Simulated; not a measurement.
# LuAgHg2 at 2 levels of theory: results, times and hardware

The system is a crystal of composition LuAgHg2. A relaxation of cell and atoms at the r²SCAN level (4 atoms, 12×12×12 k mesh) took 3.1 min, on 1 thread of an Intel Xeon Platinum 8488C (Sapphire Rapids). Every run below took under five minutes.

Starting cell: 4 atoms, space group Fm-3m, edges of 4.998 Å, angles of 60°, 22.06 Å³ per atom. Relaxations of cell and atoms, run with an electronic-structure code. Settings: a 12×12×12 k mesh; no spin polarisation.

| Method | Basis | Relaxed volume (Å³/atom) | Gap (eV) | Wall time | Hardware |
| --- | --- | --- | --- | --- | --- |
| PBE | PAW, 420 eV | 21.73 | none | 40 s | 1 thread, Intel Xeon 6975P-C (Granite Rapids) |
| r²SCAN | PAW, 500 eV | 21.00 | none | 3.1 min | 1 thread, Intel Xeon Platinum 8488C (Sapphire Rapids) |

No cost ratio is given, since the runs differ in hardware and settings.

The r²SCAN run was launched with `dft run input.yaml --threads 1 --pin off --max-ram 2560MiB --backend cpu --events-out ev --progress --plain --runs-dir out`.

Times are wall-clock times, each measured once on a host shared with other jobs, which makes it rough. The program was a development build of December 2026, and later builds may differ in speed. Results belong to these settings; their convergence is not shown here.
